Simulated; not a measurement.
# C3H8GeO: results and run times by method

C3H8GeO (SMILES C[C]1([GeH3])CO1) has 13 atoms, and is taken here as neutral and with spin multiplicity 1. A run at the CCSD(T)/def2-SVP level (128 basis functions) took 24 s, on 2 threads of an Intel Xeon Platinum 8375C (Ice Lake).

Neighbour distances include: Ge–C 1.97 Å, C–O 1.41 to 1.43 Å, C–C 1.47 to 1.51 Å, Ge–H 1.54 Å. Single points, computed with an electronic-structure code. Each one ran with 2 threads of an Intel Xeon Platinum 8375C (Ice Lake).
- MP2 (def2-TZVPP, 284 functions; 13 frozen orbitals): 11 s; energy −2269.51537 hartree, correlation energy −1.01073 hartree
- CCSD(T) (def2-SVP, 128 functions; 13 frozen orbitals): 24 s; energy −2268.93033 hartree, correlation energy −0.91111 hartree

No cost ratio is given, since the runs differ in settings.

Another geometry was used too. Neighbour distances include: Ge–C 1.97 Å, C–O 1.39 to 1.41 Å, C–C 1.46 to 1.51 Å, Ge–H 1.49 to 1.50 Å. Single point, run with an electronic-structure code. Settings: def2-SVP (128 functions); no search from other starts. r²SCAN-D4 took 2.0 s on 2 threads of an Intel Xeon Platinum 8375C (Ice Lake). Result: energy −2270.77773 hartree, HOMO–LUMO gap 6.92 eV.

The CCSD(T)/def2-SVP run was launched with `dft run input.yaml --threads 2 --pin off --max-ram 5220MiB --events-out events.jsonl --progress --plain --runs-dir runs`.

Times are wall-clock times, each measured once on a host shared with other jobs, which makes it rough. The program was a development build of December 2026, and later builds may differ in speed. Unless noted, its times include a search for a lower state from other starts. Results belong to these settings; their convergence is not shown here.
